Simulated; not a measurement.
Ca31AlF64 at 2 levels of theory: results, times and hardware

The system is a supercell of composition Ca31AlF64 with a charge of −1 per cell. A run at the HSE06 level (96 atoms, 1×1×1 shifted k mesh) finished in 29 s, on one NVIDIA GB200 GPU and 8 threads of an Arm Neoverse V2. Every run below took under a minute.

Cell: 96 atoms, edges of 10.843 Å, angles of 90°, 13.28 Å³ per atom. Single point with forces, populations and analysis of states, run with an electronic-structure code. Settings: plane waves to 420 eV with PAW; a 1×1×1 shifted k mesh; no spin polarisation; symmetry off. HSE06 took 29 s on one NVIDIA GB200 GPU and 8 threads of an Arm Neoverse V2. Result: gap 4.49 eV, largest force 0.028 eV/Å.

Starting cell: 96 atoms, edges of 10.843 Å, angles of 90°, 13.28 Å³ per atom. Its atoms' positions may differ from those above. Relaxation of the atoms, run with an electronic-structure code. Further output: populations. Settings: plane waves to 420 eV with PAW; a 1×1×1 shifted k mesh; no spin polarisation; symmetry off. PBEsol took 4.6 s on one NVIDIA GB200 GPU and 8 threads of an Arm Neoverse V2. Result: gap 3.31 eV.

The HSE06 run was launched with:
    dft run in.yaml --threads 8 --pin off --max-ram 118750MiB --runs-dir r --events-out ev --progress --plain --backend cuda --devices 0, --max-vram 170GiB

Each time is the wall time of a single run on a shared host, where other jobs can slow it. Other jobs may have used the GPU too. The program was a development build of December 2026, and later builds may differ in speed. Gaps lie between the cell's highest filled and lowest empty level on the k mesh. Results belong to these settings; their convergence is not shown here.
